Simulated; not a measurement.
# Timings for C2H4AlF: r²SCAN, CCSD(T) and more

C2H4AlF (SMILES [CH2][CH2][Al+][F]) has 8 atoms, and is taken here with a charge of +1 and with spin multiplicity 2. A run at the CCSD(T)/def2-SVP level (80 basis functions) finished in 17 s, on 1 thread of an Arm Neoverse V1. Every run below took under a minute.

Neighbour distances: Al–F 1.66 Å, Al–C 2.17 Å, C–C 1.39 Å, C–H 1.10 to 1.11 Å. Single points, computed with an electronic-structure code. Settings: unrestricted. Each run used 1 thread of an Arm Neoverse V1.

| Method | Basis | Energy (hartree) | Correlation energy (hartree) | Wall time | Notes |
| --- | --- | --- | --- | --- | --- |
| PBE0 | def2-TZVPD (193 functions) | −420.40125 | – | 15 s | also forces |
| MP2 | def2-TZVPP (191 functions) | −419.89301 | −0.61382 | 13 s | 8 frozen orbitals |
| CCSD(T) | def2-SVP (80 functions) | −419.50968 | −0.53543 | 17 s | 8 frozen orbitals |

No ratio to PBE0/def2-TZVPD is drawn for MP2/def2-TZVPP or CCSD(T)/def2-SVP, since the runs differ in settings.

Another geometry was used too. Neighbour distances: Al–F 1.63 Å, Al–C 2.25 Å, C–C 1.37 Å, C–H 1.08 to 1.10 Å. Single point, run with an electronic-structure code. Settings: def2-SVP (80 functions); unrestricted; no search from other starts. r²SCAN-D4 took 3.9 s on 1 thread of an Arm Neoverse V1. Result: energy −420.27698 hartree.

The CCSD(T)/def2-SVP run was launched with `dft run input.yaml --threads 1 --pin off --max-ram 2610MiB --events-out events.jsonl --progress --plain --runs-dir runs`.

Each time is the wall time of a single run on a host shared with other jobs, which makes it rough. The program was a development build of December 2026, and later builds may differ in speed. Unless noted, its times include a search for a lower state from other starts. The results hold for the settings shown, and need not be converged.
